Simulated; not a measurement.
# C4H6F2O4Ti: results and run times by method

C4H6F2O4Ti has 17 atoms, and is taken here with a charge of +1 and with spin multiplicity 2. A run at the PBE0-D4/def2-TZVP level (391 basis functions) took 3.2 min, on 4 threads of an Arm Neoverse V2. Every run below took under five minutes.

Neighbour distances include: Ti–F 1.73 Å, Ti–O 1.96 to 2.19 Å, Ti–C 2.43 to 2.44 Å, C–O 1.25 to 1.29 Å. Single points, computed with an electronic-structure code. Settings: unrestricted; no search from other starts. Each one ran with 4 threads of an Arm Neoverse V2.
- PBE-D4 (def2-TZVP, 391 functions; started from an earlier run): 16 s; energy −1505.42785 hartree
- SVWN5 (def2-SVPD, 300 functions; also forces): 10 s; energy −1498.68468 hartree
- PBE0-D4 (def2-TZVP, 391 functions): 3.2 min; energy −1505.39774 hartree

No ratio to PBE-D4/def2-TZVP is drawn for PBE0-D4/def2-TZVP, since the runs differ in settings.

The PBE0-D4/def2-TZVP run was launched with `dft run in.yaml --threads 4 --pin off --events-out ev --progress --plain --max-ram 6963MiB`.

Each time is the wall time of a single run on a host shared with other jobs, which makes it rough. The times of the program are those of a development build of December 2026. The results hold for the settings shown, and need not be converged.
